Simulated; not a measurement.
# W22ZnSe48 at 2 levels of theory: results, times and hardware

The system is a supercell of composition W22ZnSe48 with a charge of −4 per cell. A run at the HSE06 level (71 atoms, 1×1×1 shifted k mesh) finished in 73 s, on one NVIDIA H100 GPU and 4 threads of an AMD EPYC 7R13 (Zen 3). Every run below took under five minutes.

Cell: 71 atoms, edges of 11.258, 11.258 and 12.826 Å, angles of 90°, 90° and 120°, 19.83 Å³ per atom. Single points with forces, run with an electronic-structure code. Settings: a 1×1×1 shifted k mesh; no spin polarisation. Hardware for each run: one NVIDIA H100 GPU and 4 threads of an AMD EPYC 7R13 (Zen 3).

| Method | Basis | Gap (eV) | Largest force (eV/Å) | Wall time |
| --- | --- | --- | --- | --- |
| r²SCAN | PAW (an earlier set), 500 eV | 0.28 | 0.403 | 13 s |
| HSE06 | PAW (an earlier set), 420 eV | – | 0.595 | 73 s |

No cost ratio is given, since the runs differ in settings. At one k point in this cell, the results of HSE06 may be off.

Times are wall-clock times, each measured once on a shared host, where other jobs can slow it. Other jobs may have used the GPU too. The times of the program are those of a development build of December 2026. Gaps lie between the cell's highest filled and lowest empty level on the k mesh. Results belong to these settings; their convergence is not shown here.
